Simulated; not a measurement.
# Zr2H2O5 at 3 levels of theory: results, times and hardware

Zr2H2O5 has 9 atoms, and is taken here as neutral and with spin multiplicity 3, which need not be its ground state. A run at the PBE0-D4/def2-TZVP level (247 basis functions) needed 32 s, on 4 threads of an Arm Neoverse V2.

Neighbour distances: Zr–Zr 3.06 Å, Zr–O 1.77 to 2.17 Å, O–H 0.96 Å. Single points, computed with an electronic-structure code. Settings: def2-TZVP (247 functions); unrestricted; no search from other starts; core potential. Each one ran with 4 threads of an Arm Neoverse V2.

| Method | Energy (hartree) | Wall time | Notes |
| --- | --- | --- | --- |
| PBE-D4 | −471.53222 | 16 s | started from an earlier run |
| r²SCAN-D4 | −471.74546 | 40 s | started from an earlier run |
| PBE0-D4 | −471.43107 | 32 s |  |

No ratio to PBE-D4 is drawn for r²SCAN-D4 or PBE0-D4, because of different settings or a start from an earlier run.

The PBE0-D4 run was launched with `dft run in.yaml --threads 4 --pin off --events-out ev --progress --plain --max-ram 4787MiB`.

Each time is the wall time of a single run on a shared host, where other jobs can slow it. The program was a development build of December 2026, and later builds may differ in speed. Results belong to these settings; their convergence is not shown here.
